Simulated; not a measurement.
# How long does CCSD(T) take for C2H5AlO?

C2H5AlO has 9 atoms, and is taken here as neutral and with spin multiplicity 1. A run at the CCSD(T)/def2-TZVPP level (205 basis functions) took 64 s, on 2 threads of an Arm Neoverse V1.

Neighbour distances include: Al–O 2.01 Å, Al–C 1.94 Å, C–C 1.21 Å, Al–H 1.58 to 1.59 Å. Single points, run with an electronic-structure code. Settings: def2-TZVPP (205 functions). Each one ran with 2 threads of an Arm Neoverse V1.

| Method | Energy (hartree) | Correlation energy (hartree) | HOMO–LUMO gap (eV) | Wall time | Notes |
| --- | --- | --- | --- | --- | --- |
| PBE-D4 | −396.57439 | – | – | 2.1 s |  |
| r²SCAN-D4 | −396.78720 | – | – | 4.0 s |  |
| B3LYP-D4 | −396.94220 | – | – | 2.6 s |  |
| PBE0-D4 | −396.60569 | – | 6.78 | 2.9 s |  |
| ωB97M-V | −396.82353 | – | – | 9.0 s |  |
| CCSD(T) | −396.16900 | −0.70176 | – | 64 s | 8 frozen orbitals |

On like hardware and at like settings, r²SCAN-D4 took about 1.9 times as long as PBE-D4, ωB97M-V about 4.3 times and CCSD(T) about 30 times.

The CCSD(T) run was launched with `dft run in.yaml --threads 2 --pin off --events-out ev --progress --plain --max-ram 4352MiB`.

Times are wall-clock times, each measured once on a shared host, where other jobs can slow it. The program was a development build of December 2026, and later builds may differ in speed. Unless noted, its times include a search for a lower state from other starts. The results hold for the settings shown, and need not be converged.
